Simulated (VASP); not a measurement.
# SrCuO2: results and run times by method

The system is a crystal of composition SrCuO2. A relaxation of cell and atoms at the r²SCAN+U level (8 atoms, 5×3×5 k mesh) finished in 36 min in VASP, with 4 MPI ranks on an Intel Xeon Platinum 8375C (Ice Lake).

Starting cell: 8 atoms, space group P4/mmm, edges of 4.015, 8.031 and 3.496 Å, angles of 90°, 14.09 Å³ per atom. Relaxations of cell and atoms, computed with VASP 6.6.1. Further output: populations. Settings: a 5×3×5 k mesh; spin-polarised.

| Method | Basis | Relaxed volume (Å³/atom) | Gap (eV) | Wall time | Hardware | Notes |
| --- | --- | --- | --- | --- | --- | --- |
| LDA+U | PAW (Cu, O, Sr_sv), 600 eV | 12.43 | none | 18 min | 1 MPI rank, AMD EPYC 7R13 (Zen 3) | U = 4.45 eV on Cu |
| r²SCAN+U | PAW (Cu, O, Sr_sv), 660 eV | 13.13 | none | 36 min | 4 MPI ranks, Intel Xeon Platinum 8375C (Ice Lake) | U = 4.45 eV on Cu |

No ratio is drawn from the two times, since the runs differ in hardware and settings. The time of r²SCAN+U includes a first relaxation with PBE, which took 6.6 min. A busy host probably lengthened the run of LDA+U.

Each step of the r²SCAN+U run was launched with `mpirun -np 4 vasp_std > vasp.out`.

Each time is the wall time of a single run on a host shared with other jobs, which makes it rough. The results hold for the settings shown, and need not be converged.
